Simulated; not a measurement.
# What PBE and r²SCAN cost for LiIn3

The system is a crystal of composition LiIn3. A relaxation of cell and atoms at the r²SCAN level (4 atoms, 14×14×14 k mesh) took 2.7 min, on 1 thread of a virtual AMD Turin (Zen 5).

Starting cell: 4 atoms, space group I4/mmm, edges of 5.578 Å, angles of 132.7°, 132.7° and 69.1°, 23.00 Å³ per atom. Relaxations of cell and atoms, run with an electronic-structure code. Settings: a 14×14×14 k mesh; no spin polarisation.

| Method | Basis | Relaxed volume (Å³/atom) | Gap (eV) | Wall time | Hardware | Notes |
| --- | --- | --- | --- | --- | --- | --- |
| PBE | PAW, 420 eV | 23.98 | none | 2.1 min | 1 thread, Arm Neoverse V2 |  |
| r²SCAN | PAW, 500 eV | 22.99 | none | 2.7 min | 1 thread, virtual AMD Turin (Zen 5) | also fields on a grid |

No ratio is drawn from the two times, since the runs differ in hardware and settings.

The r²SCAN run was launched with `dft run input.yaml --threads 1 --pin off --max-ram 3072MiB --backend cpu --events-out ev --progress --plain --runs-dir out`.

Each time is the wall time of a single run on a shared host, where other jobs can slow it. The times of the program are those of a development build of December 2026. Results belong to these settings; their convergence is not shown here.
